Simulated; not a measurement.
# CH2GeKLiO at 2 levels of theory: results, times and hardware

CH2GeKLiO has 7 atoms, and is taken here as neutral and with spin multiplicity 1. A run at the r²SCAN-D4/def2-SVP level (103 basis functions) took 2.5 s, on 2 threads of an Arm Neoverse V1. Every run below took under ten seconds.

Neighbour distances include: K–Ge 2.99 Å, Ge–O 1.76 Å, Ge–C 1.92 Å, Li–Ge 2.87 Å. Single points, computed with an electronic-structure code. Hardware for each run: 2 threads of an Arm Neoverse V1.

| Method | Basis | Energy (hartree) | Wall time | Notes |
| --- | --- | --- | --- | --- |
| r²SCAN-D4 | def2-SVP (103 functions) | −2798.47153 | 2.5 s | no search from other starts |
| HF | STO-3G (48 functions) | −2764.55907 | 0.44 s |  |

No ratio is drawn from the two times, since the runs differ in settings.

The r²SCAN-D4/def2-SVP run was launched with `dft run input.yaml --threads 2 --pin off --max-ram 4350MiB --events-out events.jsonl --progress --plain --runs-dir runs`.

Times are wall-clock times, each measured once on a host shared with other jobs, which makes it rough. The program was a development build of December 2026, and later builds may differ in speed. Unless noted, its times include a search for a lower state from other starts. Results belong to these settings; their convergence is not shown here.
